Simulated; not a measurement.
# C2H4FInN2 at 11 levels of theory: results, times and hardware

C2H4FInN2 (SMILES F[C]1=NC[NH][InH]1) has 10 atoms, and is taken here as neutral and with spin multiplicity 1. A run at the CCSD(T)/def2-TZVPP level (261 basis functions) needed 7.6 min, on 4 threads of an Arm Neoverse V1.

Neighbour distances include: In–N 2.01 Å, In–C 2.15 Å, C–F 1.34 Å, C–N 1.25 to 1.44 Å. Single points, run with an electronic-structure code. Settings: core potential. Each run used 4 threads of an Arm Neoverse V1.

| Method | Basis | Energy (hartree) | Correlation energy (hartree) | HOMO–LUMO gap (eV) | Dipole (D) | Wall time | Notes |
| --- | --- | --- | --- | --- | --- | --- | --- |
| LDA | def2-TZVPP (261 functions) | −475.64899 | – | 3.32 | – | 1.6 s |  |
| revPBE-D4 | def2-TZVPP (261 functions) | −478.17338 | – | 3.35 | – | 3.0 s |  |
| B97M-V | def2-TZVPP (261 functions) | −478.13130 | – | 3.57 | – | 14 s |  |
| r²SCAN-D4 | def2-TZVPP (261 functions) | −478.11093 | – | 3.70 | 3.40 | 8.0 s | also forces |
| HSE06-D4 | def2-TZVPP (261 functions) | −477.86068 | – | 4.42 | – | 4.8 s |  |
| PBE0-D4 | def2-TZVPP (261 functions) | −477.87598 | – | 5.18 | – | 4.2 s |  |
| r²SCANh-D4 | def2-TZVPP (261 functions) | −478.07906 | – | 4.40 | – | 8.0 s |  |
| PBE-QIDH | def2-TZVPP (261 functions) | −477.61974 | – | – | – | 9.5 s | 9 frozen orbitals |
| MP2 | def2-QZVPP (487 functions) | −477.21746 | −1.52524 | – | – | 34 s | 9 frozen orbitals |
| RPA@PBE | def2-TZVPP (261 functions) | −477.50905 | −1.91731 | – | – | 12 s | 9 frozen orbitals |
| CCSD(T) | def2-TZVPP (261 functions) | −477.00451 | −1.32675 | – | – | 7.6 min | 9 frozen orbitals |

On like hardware and at like settings, PBE-QIDH/def2-TZVPP took about 5.8 times as long as LDA/def2-TZVPP, RPA@PBE/def2-TZVPP about 7.0 times and CCSD(T)/def2-TZVPP about 280 times. No ratio to LDA/def2-TZVPP is drawn for r²SCAN-D4/def2-TZVPP or MP2/def2-QZVPP, since the runs differ in settings.

The CCSD(T)/def2-TZVPP run was launched with `dft run in.yaml --threads 4 --pin off --events-out ev --progress --plain --max-ram 10444MiB`.

Times are wall-clock times, each measured once on a shared host, where other jobs can slow it. The program was a development build of December 2026, and later builds may differ in speed. Unless noted, its times include a search for a lower state from other starts. The results hold for the settings shown, and need not be converged.
